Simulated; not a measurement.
The cost of calculations on LiO

LiO has 2 atoms, and is taken here with a charge of +1 and with spin multiplicity 5, which need not be its ground state. A run at the CCSD(T)/def2-QZVPP level (92 basis functions) finished in 1.3 s, on 4 threads of an Arm Neoverse V1. Every run below took under ten seconds.

Neighbour distances: Li–O 2.39 Å. Single points, computed with an electronic-structure code. Settings: def2-QZVPP (92 functions); unrestricted.

Method   Energy (hartree)  Correlation energy (hartree)  Wall time  Hardware                    Notes
BLYP     −82.03712         –                             1.8 s      1 thread, Arm Neoverse V1
PBE      −81.94629         –                             1.6 s      1 thread, Arm Neoverse V1
B97M-V   −82.06432         –                             4.2 s      1 thread, Arm Neoverse V1
r²SCAN   −82.02195         –                             2.5 s      1 thread, Arm Neoverse V1
HF       −81.78725         –                             0.81 s     1 thread, Arm Neoverse V1
B3LYP    −82.05811         –                             1.2 s      1 thread, Arm Neoverse V1
PBE0     −81.96561         –                             1.1 s      1 thread, Arm Neoverse V1
ωB97M-V  −82.03248         –                             4.7 s      1 thread, Arm Neoverse V1
B2PLYP   −82.00555         –                             1.7 s      1 thread, Arm Neoverse V1   2 frozen orbitals
CCSD(T)  −81.91481         −0.12756                      1.3 s      4 threads, Arm Neoverse V1  2 frozen orbitals

No ratio to PBE is drawn for the higher levels, because of different hardware or searches for a lower state.

The CCSD(T) run was launched with:
    dft run in.yaml --threads 4 --pin off --events-out ev --progress --plain --max-ram 9574MiB

Times are wall-clock times, each measured once on a shared host, where other jobs can slow it. The times of the program are those of a development build of December 2026. Unless noted, its times include a search for a lower state from other starts. The results hold for the settings shown, and need not be converged.
